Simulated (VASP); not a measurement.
# What PBE and r²SCAN cost for DyCe3

The system is a crystal of composition DyCe3. A run at the r²SCAN level (4 atoms, 5×5×5 k mesh) needed 54 min in VASP, with 1 MPI rank on an AMD EPYC (Zen 5).

Cell: 4 atoms, space group Pm-3m, edges of 5.021 Å, angles of 90°, 31.65 Å³ per atom. Single point with populations, computed with VASP 6.6.1. Settings: plane waves to 800 eV with PAW (Ce, Dy); a 5×5×5 k mesh; spin-polarised. r²SCAN took 54 min with 1 MPI rank on an AMD EPYC (Zen 5). Result: no gap, pressure −3.0 GPa, net moment 4.92 μB.

The time of r²SCAN includes a first step with PBE, which took 18 min.

Another cell: 4 atoms, space group Pm-3m, edges of 4.863 Å, angles of 90°, 28.76 Å³ per atom. Single point with populations, run with VASP 6.6.1. Settings: plane waves to 600 eV with PAW (Ce, Dy); a 6×6×6 k mesh; spin-polarised. PBE+U (U = 5 eV on Ce, 6 eV on Dy) took 50 min with 1 MPI rank on an Intel Xeon Platinum 8375C (Ice Lake). Result: no gap, pressure 4.3 GPa, net moment 4.99 μB.

Each step of the r²SCAN run was launched with `mpirun -np 1 vasp_std > vasp.out`.

Times are wall-clock times, each measured once on a host shared with other jobs, which makes it rough. Some runs may not have reached the lowest state. Results belong to these settings; their convergence is not shown here.
